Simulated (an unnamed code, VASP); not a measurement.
# Ge at 7 levels of theory: results, times and hardware

The system is a crystal of composition Ge. A run at the B3LYP level (1 atom, 5×5×5 k mesh) needed 7.7 s in the unnamed code, on one NVIDIA H100 GPU and 2 threads of an AMD EPYC 7R13 (Zen 3).

Cell: 1 atom, space group Pm-3m, edges of 2.711 Å, angles of 90°, 19.93 Å³ per atom. Single points with forces and stress, computed with the unnamed code. Settings: no spin polarisation.

| Method | Basis | k mesh | Gap (eV) | Pressure (GPa) | Wall time | Hardware | Notes |
| --- | --- | --- | --- | --- | --- | --- | --- |
| PBE | PAW, 420 eV | 10×10×10 | none | −0.5 | 0.64 s | 1 thread, Intel Xeon at 2.3 GHz |  |
| r²SCAN | PAW, 500 eV | 6×6×6 | none | −2.6 | 0.84 s | 2 threads, Arm Neoverse V2 | also DOS |
| HF | PAW, 420 eV | 5×5×5 | none | 4.6 | 16 s | 1 × NVIDIA H100 + 2 threads, AMD EPYC 7R13 (Zen 3) |  |
| B3LYP | PAW, 420 eV | 5×5×5 | none | 3.7 | 7.7 s | 1 × NVIDIA H100 + 2 threads, AMD EPYC 7R13 (Zen 3) |  |
| HSE06 | PAW, 420 eV | 5×5×5 | none | −1.3 | 9.8 s | 1 × NVIDIA H100 + 2 threads, AMD EPYC 7R13 (Zen 3) | also bands on a path |
| PBE0 | PAW, 420 eV | 5×5×5 | none | −1.4 | 8.8 s | 1 × NVIDIA H100 + 2 threads, AMD EPYC 7R13 (Zen 3) |  |

No ratio to PBE is drawn for the higher levels, since the runs differ in hardware and settings.

The starting cell is the same as above. Relaxations of cell and atoms, computed with VASP 6.6.1. Settings: plane waves to 600 eV with PAW (Ge_d); no spin polarisation. Each run used 1 MPI rank on an Intel Xeon Platinum 8488C (Sapphire Rapids).

| Method | k mesh | Relaxed volume (Å³/atom) | Gap (eV) |
| --- | --- | --- | --- |
| PBE | 10×10×10 | 19.80 | none |
| HF | 5×5×5 | 20.92 | none |
| HSE06 | 5×5×5 | 19.60 | none |

Starting cell: 1 atom, space group Pm-3m, edges of 2.674 Å, angles of 90°, 19.11 Å³ per atom. Relaxations of cell and atoms, computed with VASP 6.6.1. Settings: plane waves to 600 eV with PAW (Ge_d); a 20×20×20 k mesh; no spin polarisation.

| Method | Relaxed volume (Å³/atom) | Gap (eV) | Hardware |
| --- | --- | --- | --- |
| PBEsol | 18.99 | none | 1 MPI rank, Intel Xeon Platinum 8259CL (Cascade Lake) |
| r²SCAN | 19.19 | none | 1 MPI rank, AMD EPYC 7R13 (Zen 3) |

The cell relaxes to 19.19 Å³ per atom with r²SCAN, against 18.99 with PBEsol.

Each step of the r²SCAN (VASP) run was launched with `mpirun -np 1 vasp_std > vasp.out`.

Times are wall-clock times, each measured once on a host shared with other jobs, which makes it rough. Other jobs may have used the GPU too. The unnamed code was a development build of December 2026, and later builds may differ in speed. The 5×5×5 mesh is coarse, and a denser one would cost more. The results hold for the settings shown, and need not be converged.
